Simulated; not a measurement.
# Timings for C4H3F3O: HF and r²SCAN

C4H3F3O (SMILES O=C=CC(F)(F)CF) has 11 atoms, and is taken here as neutral and with spin multiplicity 1. A run at the r²SCAN-D4/def2-SVP level (127 basis functions) finished in 3.3 s, on 2 threads of an Intel Xeon at 2.7 GHz. Every run below took under ten seconds.

Neighbour distances: C–F 1.36 to 1.37 Å, C–O 1.15 Å, C–C 1.30 to 1.53 Å, C–H 1.08 to 1.09 Å. Single points, computed with an electronic-structure code. Each one ran with 2 threads of an Intel Xeon at 2.7 GHz.

| Method | Basis | Energy (hartree) | Wall time | Notes |
| --- | --- | --- | --- | --- |
| r²SCAN-D4 | def2-SVP (127 functions) | −528.29046 | 3.3 s | no search from other starts |
| HF | STO-3G (43 functions) | −519.24322 | 0.51 s |  |

No cost ratio is given, since the runs differ in settings.

The r²SCAN-D4/def2-SVP run was launched with `dft run input.yaml --threads 2 --pin off --max-ram 4350MiB --events-out events.jsonl --progress --plain --runs-dir runs`.

Times are wall-clock times, each measured once on a host shared with other jobs, which makes it rough. The program was a development build of December 2026, and later builds may differ in speed. Unless noted, its times include a search for a lower state from other starts. The results hold for the settings shown, and need not be converged.
